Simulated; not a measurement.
# What PBE and PBE0 cost for B12Ge

B12Ge has 13 atoms, and is taken here as neutral and with spin multiplicity 3, which need not be its ground state. A run at the PBE0-D4/def2-SVP level (200 basis functions) finished in 16 s, on 4 threads of an Arm Neoverse V1. Every run below took under a minute.

Neighbour distances: B–Ge 2.03 to 2.10 Å, B–B 1.58 to 1.91 Å. Single points, computed with an electronic-structure code. Settings: def2-SVP (200 functions); unrestricted; no search from other starts. Each one ran with 4 threads of an Arm Neoverse V1.

| Method | Energy (hartree) | Wall time | Notes |
| --- | --- | --- | --- |
| PBE-D4 | −2373.76324 | 8.0 s | started from an earlier run |
| B97M-V | −2374.29575 | 33 s | started from an earlier run |
| PBE0-D4 | −2373.84475 | 16 s |  |

No ratio to PBE-D4 is drawn for B97M-V or PBE0-D4, because of different settings or a start from an earlier run.

The PBE0-D4 run was launched with `dft run in.yaml --threads 4 --pin off --events-out ev --progress --plain --max-ram 6963MiB`.

Each time is the wall time of a single run on a host shared with other jobs, which makes it rough. The program was a development build of December 2026, and later builds may differ in speed. The results hold for the settings shown, and need not be converged.
